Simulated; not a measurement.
# BaBe3: results and run times by method

The system is a crystal of composition BaBe3. A relaxation of cell and atoms at the r²SCAN level (4 atoms, 6×6×6 k mesh) took 46 s, on 1 thread of an Intel Xeon Platinum 8488C (Sapphire Rapids). Every run below took under a minute.

Starting cell: 4 atoms, space group I4/mmm, edges of 5.006 Å, angles of 135.6°, 135.6° and 64.7°, 15.17 Å³ per atom. Relaxations of cell and atoms, run with an electronic-structure code. Settings: a 6×6×6 k mesh; no spin polarisation. Each one ran with 1 thread of an Intel Xeon Platinum 8488C (Sapphire Rapids).

| Method | Basis | Relaxed volume (Å³/atom) | Gap (eV) | Wall time |
| --- | --- | --- | --- | --- |
| PBE | PAW, 420 eV | 18.75 | none | 23 s |
| r²SCAN | PAW, 500 eV | 19.10 | none | 46 s |

No cost ratio is given, since the runs differ in settings.

The r²SCAN run was launched with `dft run input.yaml --threads 1 --pin off --max-ram 2560MiB --backend cpu --events-out ev --progress --plain --runs-dir out`.

Times are wall-clock times, each measured once on a shared host, where other jobs can slow it. The times of the program are those of a development build of December 2026. The results hold for the settings shown, and need not be converged.
